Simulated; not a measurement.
What PBE and RPA@PBE cost for Pb2O4

Pb2O4 has 6 atoms, and is taken here with a charge of −1 and with spin multiplicity 2. A run at the RPA@PBE/def2-TZVPD level (272 basis functions) needed 26 s, on 4 threads of an Arm Neoverse V1, building on an earlier run. Every run below took under five minutes.

Neighbour distances: Pb–Pb 3.34 Å, Pb–O 2.10 to 2.34 Å, O–O 1.48 Å. Single points, computed with an electronic-structure code. Settings: def2-TZVPD (272 functions); unrestricted; no search from other starts; core potential; started from an earlier run. Hardware for each run: 4 threads of an Arm Neoverse V1.

Method     Energy (hartree)  Correlation energy (hartree)  Wall time  Notes
PBE-D4     −686.56517        –                             18 s       also forces
revPBE-D4  −686.87542        –                             19 s
B97M-V     −686.68650        –                             81 s
r²SCAN-D4  −686.82680        –                             43 s
HF         −683.19005        –                             28 s
PBE0-D4    −686.45388        –                             34 s
MP2        −684.95170        −1.76164                      24 s       12 frozen orbitals
RPA@PBE    −685.51429        −2.47390                      26 s       12 frozen orbitals

No ratio to PBE-D4 is drawn for the higher levels, since the runs differ in settings.

The RPA@PBE run was launched with:
    dft run in.yaml --threads 4 --pin off --events-out ev --progress --plain --max-ram 4787MiB

Times are wall-clock times, each measured once on a shared host, where other jobs can slow it. The times of the program are those of a development build of December 2026. The results hold for the settings shown, and need not be converged.
